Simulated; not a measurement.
Timings for CH7AlSSi2: PBE, CCSD(T) and more

CH7AlSSi2 has 12 atoms, and is taken here as neutral and with spin multiplicity 1. A run at the CCSD(T)/def2-TZVPP level (297 basis functions) needed 2.8 min, on 4 threads of an Arm Neoverse V2.

Neighbour distances include: Si–S 2.17 to 2.36 Å, Al–S 2.40 Å, Si–Si 2.27 Å, Al–Si 2.42 Å. Single points, computed with an electronic-structure code. Hardware for each run: 4 threads of an Arm Neoverse V2.

Method     Basis                       Energy (hartree)  Correlation energy (hartree)  HOMO–LUMO gap (eV)  Dipole (D)  Wall time  Notes
PBE-D4     def2-TZVPP (297 functions)  −1261.36826       –                             4.05                2.82        3.4 s      also forces
r²SCAN-D4  def2-TZVPP (297 functions)  −1261.89552       –                             4.44                2.94        6.5 s      also forces
B3LYP-D4   def2-TZVPP (297 functions)  −1262.12387       –                             5.46                2.89        7.0 s      also forces
PBE0-D4    def2-TZVPP (297 functions)  −1261.48802       –                             5.82                –           4.4 s
ωB97X-V    def2-TZVPP (297 functions)  −1261.81657       –                             9.93                –           11 s
B2PLYP     def2-TZVPP (297 functions)  −1261.48820       –                             –                   –           7.5 s      21 frozen orbitals
MP2        def2-QZVPP (547 functions)  −1260.11063       −0.72975                      –                   –           29 s       21 frozen orbitals
CCSD(T)    def2-TZVPP (297 functions)  −1260.12259       −0.77870                      –                   –           2.8 min    21 frozen orbitals

At the same numerical settings on the same kind of machine, r²SCAN-D4/def2-TZVPP took about 1.9 times as long as PBE-D4/def2-TZVPP, and B3LYP-D4/def2-TZVPP about 2.1 times. No ratio to PBE-D4/def2-TZVPP is drawn for the other higher levels, since the runs differ in settings.

The CCSD(T)/def2-TZVPP run was launched with:
    dft run in.yaml --threads 4 --pin off --events-out ev --progress --plain --max-ram 10444MiB

Times are wall-clock times, each measured once on a host shared with other jobs, which makes it rough. The program was a development build of December 2026, and later builds may differ in speed. Unless noted, its times include a search for a lower state from other starts. The results hold for the settings shown, and need not be converged.
